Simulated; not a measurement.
# CH4AlFTe at 4 levels of theory: results, times and hardware

CH4AlFTe (SMILES [CH3][Al]([F])[TeH]) has 8 atoms, and is taken here as neutral and with spin multiplicity 1. A run at the CCSD(T)/def2-SVP level (92 basis functions) needed 30 s, on 1 thread of an AMD EPYC (Zen 3). Every run below took under a minute.

Neighbour distances include: Al–Te 2.53 Å, Al–F 1.67 Å, Al–C 1.94 Å, Te–H 1.67 Å. Single points, run with an electronic-structure code. Settings: core potential. Each one ran with 1 thread of an AMD EPYC (Zen 3).

| Method | Basis | Energy (hartree) | Correlation energy (hartree) | HOMO–LUMO gap (eV) | Dipole (D) | Wall time | Notes |
| --- | --- | --- | --- | --- | --- | --- | --- |
| PBE0 | def2-TZVPD (215 functions) | −650.75380 | – | 6.00 | 2.01 | 31 s | also forces |
| MP2 | def2-TZVPP (210 functions) | −649.72386 | −0.97135 | – | – | 21 s | 11 frozen orbitals |
| CCSD(T) | def2-SVP (92 functions) | −649.04442 | −0.56125 | – | – | 30 s | 11 frozen orbitals |

No ratio to PBE0/def2-TZVPD is drawn for MP2/def2-TZVPP or CCSD(T)/def2-SVP, since the runs differ in settings.

Another geometry was used too. Neighbour distances include: Al–Te 2.52 Å, Al–F 1.66 Å, Al–C 1.99 Å, Te–H 1.64 Å. Single point, run with an electronic-structure code. Settings: def2-SVP (92 functions); no search from other starts; core potential. r²SCAN-D4 took 7.2 s on 1 thread of an AMD EPYC (Zen 3). Result: energy −650.74535 hartree.

The CCSD(T)/def2-SVP run was launched with `dft run input.yaml --threads 1 --pin off --max-ram 2610MiB --events-out events.jsonl --progress --plain --runs-dir runs`.

Times are wall-clock times, each measured once on a shared host, where other jobs can slow it. The program was a development build of December 2026, and later builds may differ in speed. Unless noted, its times include a search for a lower state from other starts. The results hold for the settings shown, and need not be converged.
